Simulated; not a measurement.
# How long does PBE0 take for C68H66?

C68H66 has 134 atoms, and is taken here with a charge of +1 and with spin multiplicity 2. A run at the PBE0-D4/def2-SVP level (1282 basis functions) finished in 66 s, on one NVIDIA H100 GPU and 11 threads of an AMD EPYC 7R13 (Zen 3). Every run below took under five minutes.

Neighbour distances: C–C 1.53 to 1.57 Å, C–H 1.10 to 1.11 Å. Single points, run with an electronic-structure code. Settings: def2-SVP (1282 functions); unrestricted; no search from other starts; density fitting. Each one ran with one NVIDIA H100 GPU and 11 threads of an AMD EPYC 7R13 (Zen 3).

| Method | Energy (hartree) | Wall time | Notes |
| --- | --- | --- | --- |
| PBE-D4 | −2626.08955 | 22 s | started from an earlier run |
| PBE0-D4 | −2626.51489 | 66 s |  |

No ratio is drawn from the two times, since the runs differ in settings.

The PBE0-D4 run was launched with `dft run in.yaml --threads 11 --pin off --events-out ev --progress --plain --max-ram 174080MiB --backend cuda --devices 0, --max-vram 75GiB`.

Times are wall-clock times, each measured once on a host shared with other jobs, which makes it rough. The program was a development build of December 2026, and later builds may differ in speed. The results hold for the settings shown, and need not be converged.
